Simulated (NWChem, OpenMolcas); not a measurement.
# SnH2ClF: results and run times by method

SnH2ClF (SMILES [F][SnH2][Cl]) has 5 atoms, and is taken here as neutral and with spin multiplicity 1. A run at the CCSD(T)/def2-SVP level (68 basis functions) took 2.0 min in NWChem, on 1 thread of an Intel Xeon Platinum 8259CL (Cascade Lake).

Neighbour distances: Sn–Cl 2.31 Å, Sn–F 1.91 Å, Sn–H 1.69 Å. Single points, run with NWChem 7.3.0. Each run used 1 thread of an Intel Xeon Platinum 8259CL (Cascade Lake).

| Method | Basis | Energy (hartree) | Correlation energy (hartree) | HOMO–LUMO gap (eV) | Dipole (D) | Wall time | Notes |
| --- | --- | --- | --- | --- | --- | --- | --- |
| PBE | def2-SVP (68 functions) | −775.07028 | – | – | 2.75 | 44 s | core potential; also forces |
| HF | def2-SVP (68 functions) | −773.27656 | – | 14.77 | 3.45 | 33 s | core potential; also forces |
| PBE0 | def2-SVP (68 functions) | −775.12116 | – | 8.06 | 3.02 | 32 s | core potential; also forces |
| MP2 | 3-21G (57 functions) | −6553.92177 | −0.21462 | – | – | 24 s | 24 frozen orbitals; also forces |
| CCSD(T) | def2-SVP (68 functions) | −773.74414 | −0.46758 | – | – | 2.0 min | 10 frozen orbitals; core potential |

With matching settings and hardware, PBE0/def2-SVP took about 0.72 times as long as PBE/def2-SVP. A ratio under one can come from fewer iterations or a quieter host. No ratio to PBE/def2-SVP is drawn for MP2/3-21G or CCSD(T)/def2-SVP, since the runs differ in settings.

The geometry is the same as above. Single points, run with OpenMolcas 26.06. Hardware for each run: 1 thread of an Intel Xeon 6975P-C (Granite Rapids).

| Method | Basis | Energy (hartree) | Correlation energy (hartree) | HOMO–LUMO gap (eV) | Dipole (D) | Notes |
| --- | --- | --- | --- | --- | --- | --- |
| PBE | def2-SVP (68 functions) | −775.07028 | – | 5.65 | 2.75 | core potential; also forces |
| HF | def2-SVP (68 functions) | −773.27656 | – | 14.77 | 3.44 | core potential; also forces |
| PBE0 | def2-SVP (68 functions) | −775.12116 | – | 8.06 | 3.02 | core potential; also forces |
| MP2 | 3-21G (57 functions) | −6553.92177 | −0.21462 | – | – | 24 frozen orbitals |
| CCSD(T) | def2-SVP (68 functions) | −773.74414 | −0.46758 | – | – | 10 frozen orbitals; core potential |

At the same numerical settings on the same kind of machine, PBE0/def2-SVP took about as long as PBE/def2-SVP. No ratio to PBE/def2-SVP is drawn for MP2/3-21G or CCSD(T)/def2-SVP, since the runs differ in settings.

The CCSD(T)/def2-SVP (NWChem) run was launched with `nwchem nw.nw > nw.out`.

Each time is the wall time of a single run on a host shared with other jobs, which makes it rough. The results hold for the settings shown, and need not be converged.
